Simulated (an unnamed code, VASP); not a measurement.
# Si23AsO48 at 3 levels of theory: results, times and hardware

The system is a supercell of composition Si23AsO48. A run at the HSE06 level (72 atoms, 1×1×1 k mesh) needed 74 s in the unnamed code, on 8 threads of an Intel Xeon 6975P-C (Granite Rapids), building on an earlier run.

Cell: 72 atoms, edges of 10.042, 10.042 and 11.019 Å, angles of 90°, 90° and 120°, 13.36 Å³ per atom. Single points with forces, computed with the unnamed code. Settings: spin-polarised; total moment held. Each run used 8 threads of an Intel Xeon 6975P-C (Granite Rapids).
- PBE (plane waves to 420 eV with PAW (an earlier set); 2×2×2 shifted mesh; started from an earlier run; also populations, field gradients and analysis of states): 35 s; gap 0.85 eV, largest force 0.032 eV/Å, net moment 1.00 μB
- r²SCAN (plane waves to 500 eV with PAW (an earlier set); 1×1×1 mesh): 12 s; gap 1.51 eV, largest force 0.460 eV/Å, net moment 1.00 μB
- HSE06 (plane waves to 420 eV with PAW (an earlier set); 1×1×1 mesh; started from an earlier run; also populations, field gradients and analysis of states): 74 s; gap 2.44 eV, largest force 0.634 eV/Å, net moment 1.00 μB

No ratio to PBE is drawn for r²SCAN or HSE06, since the runs differ in settings.

The cell is the same as above. Single points with forces, stress and populations, computed with VASP 6.6.1. Settings: a 1×1×1 k mesh; spin-polarised; total moment held.
- PBE (plane waves to 520 eV with PAW (As, O, Si)): pressure 0.3 GPa, largest force 0.232 eV/Å, net moment 1.00 μB
- r²SCAN (plane waves to 580 eV with PAW (As, O, Si)): pressure −5.1 GPa, largest force 0.383 eV/Å, net moment 1.00 μB

The HSE06 run was launched with `dft run input.yaml --threads 8 --pin off --max-ram 19783MiB --backend cpu --events-out ev --progress --plain --runs-dir out`.

Times are wall-clock times, each measured once on a shared host, where other jobs can slow it. The unnamed code was a development build of December 2026, and later builds may differ in speed. With spin, its times can include a search for a lower state. Gaps lie between the cell's highest filled and lowest empty level on the k mesh. The 1×1×1 mesh is coarse, and a denser one would cost more. Results belong to these settings; their convergence is not shown here.
